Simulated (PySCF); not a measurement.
# What OLYP and PBE0 cost for C8H12

C8H12 (SMILES C1=CC(C2CCC2)C1) has 20 atoms, and is taken here as neutral and with spin multiplicity 1. An NMR calculation at the PBE0/pcSseg-1 level (196 basis functions) needed 30 s in PySCF, on 1 thread of an Arm Neoverse V1.

Neighbour distances: C–C 1.33 to 1.56 Å, C–H 1.07 to 1.09 Å. NMR calculations with field gradients, run with PySCF 2.14.0 (with in-house routines). Settings: density fitting. Each run used 1 thread of an Arm Neoverse V1.

| Method | Basis | Mean C shielding (ppm) | Mean H shielding (ppm) | HOMO–LUMO gap (eV) | Wall time |
| --- | --- | --- | --- | --- | --- |
| OLYP | IGLO-II (248 functions) | 124.4 | 29.21 | 5.49 | 58 s |
| PBE0 | pcSseg-1 (196 functions) | 124.9 | 28.90 | 7.65 | 30 s |

No ratio is drawn from the two times, since the runs differ in settings.

Each time is the wall time of a single run on a shared host, where other jobs can slow it. Results belong to these settings; their convergence is not shown here.
